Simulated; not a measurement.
# What PBEsol and HSE06 cost for B31SiN32

The system is a supercell of composition B31SiN32 with a charge of +1 per cell. A run at the HSE06 level (64 atoms, 1×1×1 shifted k mesh) took 4.7 s, on one NVIDIA GB200 GPU and 8 threads of an Arm Neoverse V2.

Cell: 64 atoms, edges of 7.212 Å, angles of 90°, 5.86 Å³ per atom. Single point with forces, populations and analysis of states, run with an electronic-structure code. Settings: plane waves to 420 eV with PAW; a 1×1×1 shifted k mesh; no spin polarisation; symmetry off. HSE06 took 4.7 s on one NVIDIA GB200 GPU and 8 threads of an Arm Neoverse V2. Result: gap 7.21 eV, largest force 0.266 eV/Å.

Starting cell: 64 atoms, edges of 7.212 Å, angles of 90°, 5.86 Å³ per atom. Its atoms' positions may differ from those above. Relaxation of the atoms, computed with an electronic-structure code. Further output: populations. Settings: plane waves to 420 eV with PAW; a 1×1×1 shifted k mesh; no spin polarisation; symmetry off. PBEsol took 2.8 s on one NVIDIA GB200 GPU and 8 threads of an Arm Neoverse V2. Result: gap 5.61 eV.

The HSE06 run was launched with `dft run in.yaml --threads 8 --pin off --max-ram 118750MiB --runs-dir r --events-out ev --progress --plain --backend cuda --devices 0, --max-vram 170GiB`.

Each time is the wall time of a single run on a host shared with other jobs, which makes it rough. Other jobs may have used the GPU too. The program was a development build of December 2026, and later builds may differ in speed. Gaps lie between the cell's highest filled and lowest empty level on the k mesh. The 1×1×1 mesh is coarse, and a denser one would cost more. Results belong to these settings; their convergence is not shown here.
